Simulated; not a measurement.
# How long does CCSD(T) take for C3H9BSi?

C3H9BSi has 14 atoms, and is taken here as neutral and with spin multiplicity 1. A run at the CCSD(T)/def2-TZVPP level (292 basis functions) finished in 4.0 min, on 4 threads of an Arm Neoverse V2. Every run below took under five minutes.

Neighbour distances include: Si–C 1.91 to 1.93 Å, B–Si 2.17 Å, C–C 1.51 Å, B–C 1.55 to 1.56 Å. Single points, computed with an electronic-structure code. Hardware for each run: 4 threads of an Arm Neoverse V2.

| Method | Basis | Energy (hartree) | Correlation energy (hartree) | HOMO–LUMO gap (eV) | Dipole (D) | Wall time | Notes |
| --- | --- | --- | --- | --- | --- | --- | --- |
| LDA | def2-TZVPP (292 functions) | −431.52996 | – | 4.41 | – | 1.6 s |  |
| BLYP-D4 | def2-TZVPP (292 functions) | −434.04552 | – | 4.53 | – | 2.8 s |  |
| B97M-V | def2-TZVPP (292 functions) | −434.06615 | – | 5.04 | – | 12 s |  |
| r²SCAN-D4 | def2-TZVPP (292 functions) | −434.00282 | – | 5.04 | 0.89 | 6.5 s | also forces |
| HSE06-D4 | def2-TZVPP (292 functions) | −433.80546 | – | 5.81 | – | 3.8 s |  |
| PBE0-D4 | def2-TZVPP (292 functions) | −433.82250 | – | 6.59 | – | 3.6 s |  |
| ωB97X-V | def2-TZVPP (292 functions) | −434.03697 | – | 11.00 | – | 9.5 s |  |
| B2PLYP | def2-TZVPP (292 functions) | −433.85158 | – | – | – | 6.5 s | 9 frozen orbitals |
| MP2 | def2-QZVPP (568 functions) | −433.30729 | −0.79351 | – | – | 39 s | 9 frozen orbitals |
| RPA@PBE | def2-TZVPP (292 functions) | −433.74631 | −1.30137 | – | – | 7.0 s | 9 frozen orbitals |
| CCSD(T) | def2-TZVPP (292 functions) | −433.33410 | −0.83599 | – | – | 4.0 min | 9 frozen orbitals |

At the same numerical settings on the same kind of machine, B2PLYP/def2-TZVPP took about 4.0 times as long as LDA/def2-TZVPP, RPA@PBE/def2-TZVPP about 4.4 times and CCSD(T)/def2-TZVPP about 150 times. No ratio to LDA/def2-TZVPP is drawn for r²SCAN-D4/def2-TZVPP or MP2/def2-QZVPP, since the runs differ in settings.

Neighbour distances at the start include: Si–C 1.93 to 1.96 Å, B–Si 2.18 Å, C–C 1.52 Å, B–C 1.56 to 1.57 Å. Geometry optimisations, computed with an electronic-structure code.

| Method | Basis | Energy (hartree) | Dipole (D) | Wall time | Hardware |
| --- | --- | --- | --- | --- | --- |
| r²SCAN-D4 | def2-SVP (119 functions) | −433.74175 | 0.97 | 72 s | 1 thread, Arm Neoverse V1 |
| PBE0-D4 | def2-TZVP (215 functions) | −433.81997 | 0.89 | 29 s | 4 threads, Arm Neoverse V2 |

No cost ratio is given, since the runs differ in hardware and settings.

The CCSD(T)/def2-TZVPP run was launched with `dft run in.yaml --threads 4 --pin off --events-out ev --progress --plain --max-ram 10444MiB`.

Each time is the wall time of a single run on a shared host, where other jobs can slow it. The program was a development build of December 2026, and later builds may differ in speed. Unless noted, its times include a search for a lower state from other starts. Results belong to these settings; their convergence is not shown here.
